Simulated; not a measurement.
Timings for SnH2Cl3: PBE and B3LYP

SnH2Cl3 has 6 atoms, and is taken here as neutral and with spin multiplicity 2. A geometry optimisation at the B3LYP-D4/def2-SVP level (90 basis functions) needed 24 s, on 4 threads of an Arm Neoverse N1.

Neighbour distances at the start: Sn–Cl 2.34 to 2.40 Å, Sn–H 1.71 Å. No bond of normal length joins SnHCl3 and H, which come within 2.58 Å. Geometry optimisation, run with an electronic-structure code. Settings: def2-SVP (90 functions); unrestricted; core potential. B3LYP-D4 took 24 s on 4 threads of an Arm Neoverse N1. Result: energy −1595.80834 hartree, dipole 2.13 D.

Neighbour distances at the start: Sn–Cl 2.35 Å, Sn–H 1.74 Å. No bond of normal length joins SnHCl3 and H, which come within 1.86 Å. Geometry optimisation, computed with an electronic-structure code. Settings: def2-SVP (90 functions); unrestricted; core potential. PBE-D4 took 23 s on 4 threads of an Arm Neoverse V2. Result: energy −1595.17967 hartree, dipole 2.12 D.

The B3LYP-D4 run was launched with:
    dft run input.yaml --threads 4 --pin off --max-ram 5120MiB --backend cpu --events-out ev --progress --plain --runs-dir out

Times are wall-clock times, each measured once on a host shared with other jobs, which makes it rough. The program was a development build of December 2026, and later builds may differ in speed. Unless noted, its times include a search for a lower state from other starts. The results hold for the settings shown, and need not be converged.
